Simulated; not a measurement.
# BGeSiH6F at 2 levels of theory: results, times and hardware

BGeSiH6F (SMILES [BH2][GeH2][SiH2]F) has 10 atoms, and is taken here as neutral and with spin multiplicity 3, which need not be its ground state. A run at the PBE0/def2-TZVPD level (228 basis functions) finished in 16 s, on 2 threads of an Arm Neoverse V2. Every run below took under a minute.

Neighbour distances include: Ge–Si 2.39 Å, B–Ge 2.04 Å, Si–F 1.63 Å, Ge–H 1.54 Å. Single point, computed with an electronic-structure code. Settings: def2-TZVPD (228 functions); unrestricted. PBE0 took 16 s on 2 threads of an Arm Neoverse V2. Result: energy −2494.23745 hartree.

Another geometry was used too. Neighbour distances include: Ge–Si 2.34 Å, B–Ge 1.99 Å, Si–F 1.61 Å, Ge–H 1.51 Å. Single point, run with an electronic-structure code. Settings: def2-SVP (108 functions); unrestricted; no search from other starts. r²SCAN-D4 took 4.5 s on 2 threads of an Arm Neoverse V2. Result: energy −2494.13187 hartree.

The PBE0/def2-TZVPD run was launched with `dft run input.yaml --threads 2 --pin off --max-ram 5220MiB --events-out events.jsonl --progress --plain --runs-dir runs`.

Times are wall-clock times, each measured once on a host shared with other jobs, which makes it rough. The program was a development build of December 2026, and later builds may differ in speed. Unless noted, its times include a search for a lower state from other starts. Results belong to these settings; their convergence is not shown here.
